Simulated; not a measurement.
# How long does CCSD(T) take for CH8BGeN?

CH8BGeN (SMILES B[CH2][GeH2][NH2]) has 12 atoms, and is taken here as neutral and with spin multiplicity 1. A run at the CCSD(T)/def2-TZVPP level (253 basis functions) finished in 3.4 min, on 4 threads of an Arm Neoverse V1. Every run below took under five minutes.

Neighbour distances include: Ge–N 1.84 Å, Ge–C 2.00 Å, B–C 1.52 Å, Ge–H 1.54 to 1.55 Å. Single points, run with an electronic-structure code. Hardware for each run: 4 threads of an Arm Neoverse V1.

| Method | Basis | Energy (hartree) | Correlation energy (hartree) | HOMO–LUMO gap (eV) | Dipole (D) | Wall time | Notes |
| --- | --- | --- | --- | --- | --- | --- | --- |
| PBE-D4 | def2-TZVPP (253 functions) | −2199.07610 | – | 4.21 | 2.29 | 2.7 s | also forces |
| r²SCAN-D4 | def2-TZVPP (253 functions) | −2199.48093 | – | 4.87 | 2.22 | 5.5 s | also forces |
| B3LYP-D4 | def2-TZVPP (253 functions) | −2199.63843 | – | 6.10 | 2.15 | 5.5 s | also forces |
| PBE0-D4 | def2-TZVPP (253 functions) | −2199.15428 | – | 6.56 | – | 3.2 s |  |
| ωB97X-V | def2-TZVPP (253 functions) | −2199.34211 | – | 11.12 | – | 8.5 s |  |
| B2PLYP | def2-TZVPP (253 functions) | −2199.08277 | – | – | – | 6.0 s | 12 frozen orbitals |
| MP2 | def2-QZVPP (500 functions) | −2198.17780 | −1.05889 | – | – | 30 s | 12 frozen orbitals |
| CCSD(T) | def2-TZVPP (253 functions) | −2197.90313 | −0.83223 | – | – | 3.4 min | 12 frozen orbitals |

With matching settings and hardware, r²SCAN-D4/def2-TZVPP took about 2.0 times as long as PBE-D4/def2-TZVPP, and B3LYP-D4/def2-TZVPP about 2.0 times. No ratio to PBE-D4/def2-TZVPP is drawn for the other higher levels, since the runs differ in settings.

The CCSD(T)/def2-TZVPP run was launched with `dft run in.yaml --threads 4 --pin off --events-out ev --progress --plain --max-ram 10444MiB`.

Times are wall-clock times, each measured once on a host shared with other jobs, which makes it rough. The program was a development build of December 2026, and later builds may differ in speed. Unless noted, its times include a search for a lower state from other starts. Results belong to these settings; their convergence is not shown here.
